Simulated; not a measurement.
# The cost of calculations on F2

F2 has 2 atoms, and is taken here with a charge of −1 and with spin multiplicity 2. A run at the RPA@PBE/def2-TZVPP level (62 basis functions) needed 1.0 s, on 1 thread of an Arm Neoverse V1. Every run below took under ten seconds.

No bond of normal length joins F and F, which come within 1.95 Å. Single points, run with an electronic-structure code. Settings: def2-TZVPP (62 functions); unrestricted. Each run used 1 thread of an Arm Neoverse V1.

| Method | Energy (hartree) | Correlation energy (hartree) | Wall time | Notes |
| --- | --- | --- | --- | --- |
| BLYP | −199.71671 | – | 0.75 s |  |
| PBE | −199.53498 | – | 0.69 s |  |
| r²SCAN | −199.63489 | – | 1.4 s |  |
| HF | −198.86442 | – | 0.75 s |  |
| B3LYP | −199.72117 | – | 0.67 s |  |
| PBE0-D4 | −199.52045 | – | 0.73 s |  |
| ωB97M-V | −199.65684 | – | 2.2 s |  |
| B2PLYP | −199.60272 | – | 1.2 s | 2 frozen orbitals |
| MP2 | −199.36582 | −0.50139 | 1.3 s | 2 frozen orbitals |
| RPA@PBE | −199.62547 | −0.78887 | 1.0 s | 2 frozen orbitals |

No ratio to PBE is drawn for the higher levels, because of searches for a lower state.

The RPA@PBE run was launched with `dft run run.yaml --threads 1 --pin off --max-ram 3480MiB --events-out events.jsonl --progress --plain --runs-dir runs`.

Times are wall-clock times, each measured once on a host shared with other jobs, which makes it rough. The times of the program are those of a development build of December 2026. Unless noted, its times include a search for a lower state from other starts. Results belong to these settings; their convergence is not shown here.
